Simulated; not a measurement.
The cost of calculations on Sr9Sn7O24

The system is a supercell of composition Sr9Sn7O24. A relaxation of the atoms at the HSE06 level (40 atoms, 1×1×1 shifted k mesh) needed 56 s, on one NVIDIA GB200 GPU and 8 threads of an Arm Neoverse V2.

Starting cell: 40 atoms, edges of 8.117 Å, angles of 90°, 13.37 Å³ per atom. Relaxation of the atoms, run with an electronic-structure code. Further output: populations and analysis of states. Settings: plane waves to 420 eV with PAW; a 1×1×1 shifted k mesh; spin-polarised; symmetry off. HSE06 took 56 s on one NVIDIA GB200 GPU and 8 threads of an Arm Neoverse V2. Result: gap 1.85 eV, net moment 2.00 μB.

At one k point in this cell, the results of HSE06 may be off.

Starting cell: 40 atoms, edges of 8.117 Å, angles of 90°, 13.37 Å³ per atom. Its atoms' positions may differ from those above. Relaxation of the atoms, run with an electronic-structure code. Further output: populations. Settings: plane waves to 420 eV with PAW; a 1×1×1 shifted k mesh; no spin polarisation; symmetry off. PBEsol took 11 s on one NVIDIA GB300 GPU and 8 threads of an Arm Neoverse V2. Result: gap 0.01 eV.

The HSE06 run was launched with:
    dft run in.yaml --threads 8 --pin off --max-ram 118750MiB --runs-dir r --events-out ev --progress --plain --backend cuda --devices 0, --max-vram 170GiB

Times are wall-clock times, each measured once on a host shared with other jobs, which makes it rough. Other jobs may have used the GPU too. The times of the program are those of a development build of December 2026. With spin, its times can include a search for a lower state. Gaps lie between the cell's highest filled and lowest empty level on the k mesh. The 1×1×1 mesh is coarse, and a denser one would cost more. Results belong to these settings; their convergence is not shown here.
